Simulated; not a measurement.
# Timings for BSi2H3O2: r²SCAN and PBE0

BSi2H3O2 (SMILES [BH-]1=[O+][Si-]=[O+][SiH2]1) has 8 atoms, and is taken here as neutral and with spin multiplicity 3, which need not be its ground state. A run at the PBE0/def2-TZVPD level (230 basis functions) took 11 s, on 1 thread of an Intel Xeon 6975P-C (Granite Rapids). Every run below took under a minute.

Neighbour distances include: Si–O 1.67 to 1.75 Å, B–Si 2.04 Å, B–O 1.36 Å, Si–H 1.49 Å. Single point, run with an electronic-structure code. Settings: def2-TZVPD (230 functions); unrestricted. PBE0 took 11 s on 1 thread of an Intel Xeon 6975P-C (Granite Rapids). Result: energy −755.75414 hartree.

Another geometry was used too. Neighbour distances include: Si–O 1.63 to 1.68 Å, B–Si 1.98 Å, B–O 1.34 Å, Si–H 1.47 Å. Single point, run with an electronic-structure code. Settings: def2-SVP (93 functions); unrestricted; no search from other starts. r²SCAN-D4 took 3.0 s on 1 thread of an Intel Xeon 6975P-C (Granite Rapids). Result: energy −755.62476 hartree.

The PBE0/def2-TZVPD run was launched with `dft run input.yaml --threads 1 --pin off --max-ram 2610MiB --events-out events.jsonl --progress --plain --runs-dir runs`.

Each time is the wall time of a single run on a host shared with other jobs, which makes it rough. The program was a development build of December 2026, and later builds may differ in speed. Unless noted, its times include a search for a lower state from other starts. Results belong to these settings; their convergence is not shown here.
